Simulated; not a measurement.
CH6FGe: results and run times by method

CH6FGe has 9 atoms, and is taken here as neutral and with spin multiplicity 2. A run at the CCSD(T)/def2-TZVPP level (194 basis functions) finished in 2.2 min, on 8 threads of an Arm Neoverse V1. Every run below took under five minutes.

Neighbour distances: Ge–F 1.75 Å, Ge–H 1.53 Å, C–H 1.08 Å. No bond of normal length joins GeH3F and CH3, which come within 2.56 Å. The geometry need not be a minimum. Single points, computed with an electronic-structure code. Settings: unrestricted. Each run used 8 threads of an Arm Neoverse V1.

Method     Basis                       Energy (hartree)  Correlation energy (hartree)  Wall time  Notes
LDA        def2-TZVPP (194 functions)  −2214.33282       –                             0.70 s
PBE-D4     def2-TZVPP (194 functions)  −2218.09211       –                             1.2 s
B97M-V     def2-TZVPP (194 functions)  −2218.14988       –                             5.5 s
r²SCAN-D4  def2-TZVPP (194 functions)  −2218.49677       –                             2.7 s
HF         STO-3G (34 functions)       −2190.61354       –                             0.10 s
B3LYP-D4   def2-TZVPP (194 functions)  −2218.63578       –                             1.6 s
PBE0-D4    def2-TZVPP (194 functions)  −2218.15964       –                             1.6 s
ωB97M-V    def2-TZVPP (194 functions)  −2218.38597       –                             4.9 s
PBE-QIDH   def2-TZVPP (194 functions)  −2217.81481       –                             2.3 s      11 frozen orbitals
MP2        def2-QZVPP (383 functions)  −2217.22905       −0.97601                      15 s       11 frozen orbitals
RPA@PBE    def2-TZVPP (194 functions)  −2217.26976       −1.11948                      2.4 s      11 frozen orbitals
CCSD(T)    def2-TZVPP (194 functions)  −2216.93424       −0.73090                      2.2 min    11 frozen orbitals

No ratio to PBE-D4/def2-TZVPP is drawn for the higher levels, because of different settings or searches for a lower state.

The CCSD(T)/def2-TZVPP run was launched with:
    dft run in.yaml --threads 8 --pin off --events-out ev --progress --plain --max-ram 19148MiB

Each time is the wall time of a single run on a shared host, where other jobs can slow it. The program was a development build of December 2026, and later builds may differ in speed. Unless noted, its times include a search for a lower state from other starts. Results belong to these settings; their convergence is not shown here.
